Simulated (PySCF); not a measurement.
C5H4O: results and run times by method

C5H4O (SMILES O=C1C=CC=C1) has 10 atoms, and is taken here as neutral and with spin multiplicity 1. An NMR calculation at the PBE0/pcSseg-2 level (272 basis functions) finished in 22 s in PySCF, on 1 thread of an Intel Xeon 6975P-C (Granite Rapids). Every run below took under a minute.

Neighbour distances: C–O 1.20 Å, C–C 1.33 to 1.50 Å, C–H 1.08 Å. NMR calculation with field gradients and a triplet excitation, run with PySCF 2.14.0 (with in-house routines). Settings: pcSseg-2 (272 functions); density fitting. PBE0 took 22 s on 1 thread of an Intel Xeon 6975P-C (Granite Rapids). Result: mean C shielding 26.8 ppm, mean H shielding 25.02 ppm, HOMO–LUMO gap 4.32 eV.

Another geometry was used too. Neighbour distances: C–O 1.20 Å, C–C 1.34 to 1.51 Å, C–H 1.09 Å. TDDFT calculation with polarisability, computed with PySCF 2.14.0 (with in-house routines). Settings: def2-SVPD (155 functions); density fitting; continuum solvent, chloroform. CAM-B3LYP (6 singlets) took 13 s on 1 thread of an Arm Neoverse V1. Result: lowest singlet excitation 3.01 eV, HOMO–LUMO gap 6.64 eV.

Each time is the wall time of a single run on a host shared with other jobs, which makes it rough. Results belong to these settings; their convergence is not shown here.
